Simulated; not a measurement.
BHSO3 at 4 levels of theory: results, times and hardware

BHSO3 (SMILES O[B-]12O[S+]1O2) has 6 atoms, and is taken here as neutral and with spin multiplicity 1. A run at the MP2/def2-TZVPP level (180 basis functions) took 13 s, on 1 thread of an Intel Xeon at 2.5 GHz (Skylake/Cascade Lake). Every run below took under a minute.

Neighbour distances: S–O 1.70 to 1.71 Å, B–S 2.15 Å, B–O 1.34 to 1.39 Å, O–H 0.96 Å. Single points, run with an electronic-structure code. Each one ran with 1 thread of an Intel Xeon at 2.5 GHz (Skylake/Cascade Lake).

Method   Basis                       Energy (hartree)  Correlation energy (hartree)  HOMO–LUMO gap (eV)  Dipole (D)  Wall time  Notes
PBE0     def2-TZVPD (212 functions)  −649.10816        –                             4.51                1.48        19 s       also forces
MP2      def2-TZVPP (180 functions)  −648.54405        −0.95830                      –                   –           13 s       9 frozen orbitals
CCSD(T)  def2-SVP (79 functions)     −647.91798        −0.79298                      –                   –           11 s       9 frozen orbitals

No ratio to PBE0/def2-TZVPD is drawn for MP2/def2-TZVPP or CCSD(T)/def2-SVP, since the runs differ in settings.

Another geometry was used too. Neighbour distances: S–O 1.68 to 1.69 Å, B–S 2.14 Å, B–O 1.33 to 1.40 Å, O–H 0.96 Å. Single point, run with an electronic-structure code. Settings: def2-SVP (79 functions); no search from other starts. r²SCAN-D4 took 6.3 s on 1 thread of an Intel Xeon at 2.5 GHz (Skylake/Cascade Lake). Result: energy −648.91211 hartree.

A busy host probably lengthened the run of r²SCAN-D4.

The MP2/def2-TZVPP run was launched with:
    dft run input.yaml --threads 1 --pin off --max-ram 2610MiB --events-out events.jsonl --progress --plain --runs-dir runs

Each time is the wall time of a single run on a shared host, where other jobs can slow it. The program was a development build of December 2026, and later builds may differ in speed. Unless noted, its times include a search for a lower state from other starts. The results hold for the settings shown, and need not be converged.
